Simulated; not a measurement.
Na4H4 at 10 levels of theory: results, times and hardware

Na4H4 has 8 atoms, and is taken here as neutral and with spin multiplicity 5, which need not be its ground state. A run at the RPA@PBE/def2-TZVP level (152 basis functions) finished in 4.6 s, on 4 threads of an Arm Neoverse V2, building on an earlier run. Every run below took under ten seconds.

Neighbour distances: H–H 0.76 Å. No bond of normal length joins its 6 pieces, which come within 3.80 Å. Single points, computed with an electronic-structure code. Settings: unrestricted; no search from other starts. Hardware for each run: 4 threads of an Arm Neoverse V2.

Method     Basis                      Energy (hartree)  Correlation energy (hartree)  Wall time  Notes
LDA        def2-TZVP (152 functions)  −647.99835        –                             1.1 s      started from an earlier run
PBE-D4     def2-TZVP (152 functions)  −651.00732        –                             3.0 s      started from an earlier run
r²SCAN-D4  def2-TZVP (152 functions)  −651.33530        –                             6.0 s      started from an earlier run
HF         STO-3G (40 functions)      −640.90472        –                             0.10 s
BHLYP-D4   def2-TZVP (152 functions)  −651.45358        –                             3.8 s      started from an earlier run
LC-ωPBE    def2-TZVP (152 functions)  −651.18367        –                             8.0 s      started from an earlier run
PBE0-D4    def2-TZVP (152 functions)  −651.06777        –                             3.9 s      started from an earlier run
PBE-QIDH   def2-TZVP (152 functions)  −650.88829        –                             4.5 s      4 frozen orbitals; started from an earlier run
MP2        def2-TZVP (152 functions)  −650.37866        −0.71892                      1.9 s      4 frozen orbitals; started from an earlier run
RPA@PBE    def2-TZVP (152 functions)  −650.81272        −1.17203                      4.6 s      4 frozen orbitals; started from an earlier run

No ratio to PBE-D4/def2-TZVP is drawn for the higher levels, because of a start from an earlier run.

The RPA@PBE/def2-TZVP run was launched with:
    dft run in.yaml --threads 4 --pin off --events-out ev --progress --plain --max-ram 3916MiB

Each time is the wall time of a single run on a shared host, where other jobs can slow it. The program was a development build of December 2026, and later builds may differ in speed. Results belong to these settings; their convergence is not shown here.
